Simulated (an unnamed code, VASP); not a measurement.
# Hg2ZnTe3 at 2 levels of theory: results, times and hardware

The system is a crystal of composition Hg2ZnTe3. A relaxation of cell and atoms at the r²SCAN+rVV10 level (6 atoms, 8×8×8 k mesh) finished in 5.9 min in the unnamed code, on 2 threads of an Arm Neoverse V2.

Starting cell: 6 atoms, space group Immm, edges of 7.257 Å, angles of 146.8°, 132.1° and 59.5°, 25.64 Å³ per atom. Relaxation of cell and atoms, run with the unnamed code. Further output: fields on a grid. Settings: plane waves to 500 eV with PAW; an 8×8×8 k mesh; no spin polarisation. r²SCAN+rVV10 took 5.9 min on 2 threads of an Arm Neoverse V2. Result: relaxed volume 26.19 Å³/atom, no gap.

The cell is the same as at the start above. Single point with forces and stress, computed with VASP 6.6.1. Settings: plane waves to 500 eV with PAW (Hg, Te, Zn); a 6×6×6 k mesh; no spin polarisation; PBEsol with 1 MPI rank on an Intel Xeon Platinum 8559C (Emerald Rapids). Result: no gap, pressure 0.2 GPa, largest force 0.014 eV/Å.

The r²SCAN+rVV10 run was launched with `dft run input.yaml --threads 2 --pin off --max-ram 2211MiB --backend cpu --events-out ev --progress --plain --runs-dir out`.

Times are wall-clock times, each measured once on a host shared with other jobs, which makes it rough. The times of the unnamed code are those of a development build of December 2026. Results belong to these settings; their convergence is not shown here.
